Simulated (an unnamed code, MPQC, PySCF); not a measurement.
# B2H4: results and run times by method

B2H4 has 6 atoms, and is taken here as neutral and with spin multiplicity 1.

Neighbour distances: B–B 1.58 Å, B–H 1.23 Å. Single points, run with the unnamed code. Settings: STO-3G (14 functions). Each one ran with 1 thread of an Arm Neoverse V2.

| Method | Energy (hartree) | Correlation energy (hartree) | Wall time | Notes |
| --- | --- | --- | --- | --- |
| PBE | −51.25479 | – | 0.66 s |  |
| SVWN5 | −50.72231 | – | 0.44 s |  |
| r²SCAN | −51.31566 | – | 1.4 s |  |
| HF | −50.96951 | – | 0.06 s |  |
| B3LYP | −51.37763 | – | 0.70 s |  |
| HSE06 | −51.27641 | – | 0.84 s |  |
| ωB97M-V | −51.33396 | – | 12 s |  |
| B2PLYP | −51.25780 | – | 0.88 s | 2 frozen orbitals |
| MP2 | −51.03547 | −0.06596 | 0.06 s | 2 frozen orbitals |
| RPA@PBE | −51.12506 | −0.15960 | 0.92 s | 2 frozen orbitals |
| CCSD(T) | −51.06508 | −0.09556 | 0.08 s | 2 frozen orbitals |
| CCSDT | −51.06536 | −0.09585 | 0.14 s | 2 frozen orbitals |
| CCSDT(Q) | −51.06539 | −0.09587 | 0.16 s | 2 frozen orbitals |
| CCSDTQ | −51.06540 | −0.09588 | 1.8 s | 2 frozen orbitals |
| full CI | −51.06540 | – | 2.1 s | 2 frozen orbitals |

On like hardware and at like settings, ωB97M-V took about 8.6 times as long as r²SCAN, and full CI about 1.4 times. No ratio to r²SCAN is drawn for the other higher levels, because of different settings or a very short run. CCSDTQ lies 0.32 millihartree below CCSD(T).

Another geometry was used too. Neighbour distances: B–B 1.64 Å, B–H 1.21 Å. Single points, run with PySCF 2.14.0 (with in-house routines). Settings: ma-def2-TZVP (94 functions). Each one ran with 1 thread of an Arm Neoverse V2.

| Method | Energy (hartree) | Correlation energy (hartree) | HOMO–LUMO gap (eV) | Notes |
| --- | --- | --- | --- | --- |
| HF | −51.65137 | – | 12.98 | density fitting |
| PBE0-D3(BJ) | −51.96426 | – | 6.92 | density fitting |
| MP2 | −51.84546 | −0.19409 | – | 2 frozen orbitals |
| CCSD(T) | −51.88920 | −0.23783 | – | 2 frozen orbitals |

No ratio to HF is drawn for PBE0-D3(BJ), MP2 or CCSD(T), because of different settings or a very short run. MP2 gives 82 % of the correlation energy of CCSD(T).

Another geometry was used too. Neighbour distances: B–B 1.61 Å, B–H 1.17 Å. Single points, computed with MPQC 2.3.1. Settings: started from an earlier run.

| Method | Basis | Energy (hartree) | Correlation energy (hartree) | HOMO–LUMO gap (eV) | Hardware | Notes |
| --- | --- | --- | --- | --- | --- | --- |
| PBE | 6-311G** (60 functions) | −51.93576 | – | 4.74 | 1 thread, Arm Neoverse V1 | also forces |
| HF | def2-SVP (48 functions) | −51.59234 | – | 14.32 | 1 thread, Arm Neoverse V1 | also forces |
| PBE0 | def2-SVP (48 functions) | −51.90243 | – | 7.16 | 1 thread, Arm Neoverse V1 | also forces |
| MP2 | pcseg-2 (116 functions) | −51.84886 | −0.20181 | – | 1 thread, Arm Neoverse V2 | 2 frozen orbitals |

No ratio to PBE/6-311G** is drawn for PBE0/def2-SVP or MP2/pcseg-2, since the runs differ in hardware or settings.

The MP2/pcseg-2 run was launched with `mpqc mol.in > mol.out`.

Times are wall-clock times, each measured once on a shared host, where other jobs can slow it. The unnamed code was a development build of December 2026, and later builds may differ in speed. Unless noted, its times include a search for a lower state from other starts. The results hold for the settings shown, and need not be converged.
